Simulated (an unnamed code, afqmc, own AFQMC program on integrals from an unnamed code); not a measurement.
# What PBE cost for SiH4Br

SiH4Br has 6 atoms, and is taken here as neutral and with spin multiplicity 2.

Neighbour distances: Br–H 1.77 Å, Si–H 1.48 to 1.66 Å. The geometry need not be a minimum. Single points, run with the unnamed code.

| Method | Basis | Energy (hartree) | Correlation energy (hartree) | Dipole (D) | Wall time | Hardware | Notes |
| --- | --- | --- | --- | --- | --- | --- | --- |
| PBE | cc-pVDZ (65 functions) | −2865.41150 | – | – | 2.5 s | 1 thread, AMD EPYC 7R13 (Zen 3) | unrestricted |
| r²SCAN | cc-pVDZ (65 functions) | −2865.91371 | – | 2.58 | 5.0 s | 1 thread, AMD EPYC 7R13 (Zen 3) | unrestricted; also forces |
| HF | cc-pVDZ (65 functions) | −2863.58858 | – | – | 1.1 s | 1 thread, AMD EPYC 7R13 (Zen 3) | unrestricted |
| B3LYP | cc-pVDZ (65 functions) | −2866.01475 | – | – | 2.4 s | 1 thread, AMD EPYC 7R13 (Zen 3) | unrestricted |
| r²SCANh | cc-pVDZ (65 functions) | −2865.91162 | – | – | 4.2 s | 1 thread, AMD EPYC 7R13 (Zen 3) | unrestricted |
| ωB97M-V | cc-pVDZ (65 functions) | −2865.76804 | – | 2.32 | 11 s | 1 thread, AMD EPYC 7R13 (Zen 3) | unrestricted; also forces |
| B2PLYP | cc-pVDZ (65 functions) | −2865.38682 | – | – | 3.1 s | 1 thread, AMD EPYC 7R13 (Zen 3) | 19 frozen orbitals; unrestricted |
| RPA@PBE | cc-pVDZ (65 functions) | −2864.00014 | −0.43959 | – | 4.1 s | 1 thread, AMD EPYC 7R13 (Zen 3) | 19 frozen orbitals; unrestricted |
| SC-NEVPT2(3,3) | cc-pVDZ (65 functions) | −2863.81407 | – | – | 3.2 s | 1 thread, AMD EPYC 7R13 (Zen 3) | frozen core; restricted open-shell |
| CCSD(T) | cc-pVDZ (65 functions) | −2863.86034 | −0.27176 | – | 10 s | 1 thread, AMD EPYC 7R13 (Zen 3) | 19 frozen orbitals; unrestricted; also forces |
| CCSD(T) | def2-QZVPP (279 functions) | −2864.07257 | −0.38023 | – | 22 s | 1 × NVIDIA H100 + 1 thread, AMD EPYC 7R13 (Zen 3) | 19 frozen orbitals; unrestricted |
| CCSDT(Q) | cc-pVDZ (65 functions) | −2863.86162 | −0.27304 | – | 7.5 s | 1 × NVIDIA H100 + 2 threads, AMD EPYC 7R13 (Zen 3) | 19 frozen orbitals; unrestricted |

No ratio to PBE/cc-pVDZ is drawn for the higher levels, because of different hardware or settings or searches for a lower state. CCSDT(Q)/cc-pVDZ lies 1.28 millihartree below CCSD(T)/cc-pVDZ.

The geometry is the same as above. Single point, computed with afqmc (an in-house AFQMC program). Settings: cc-pVTZ (133 functions); unrestricted; 15 correlated electrons; integrals made beforehand. AFQMC/CISD (phaseless, with the CISD trial state; statistical error 0.34 millihartree) result: energy −2864.03739 hartree.

The AFQMC/CISD/cc-pVTZ run was launched with `afqmc ham --method phaseless --trial cisd --walkers 600 --populations 10 --least-time 60 --time-step 0.005 --steps-per-block 50 --equilibration-blocks 28 --max-blocks 4000 --target-error 0.00023 --factor-cut 1e-05 --start spin_pure --seed 1017 --release-times 0.24,0.51,0.99,1.5 --release-step 0.03 --release-every 4 --taylor-order 6`.

Times are wall-clock times, each measured once on a host shared with other jobs, which makes it rough. Other jobs may have used the GPU too. The times of the unnamed code are those of a development build of December 2026. Unless noted, its times include a search for a lower state from other starts. Results belong to these settings; their convergence is not shown here.
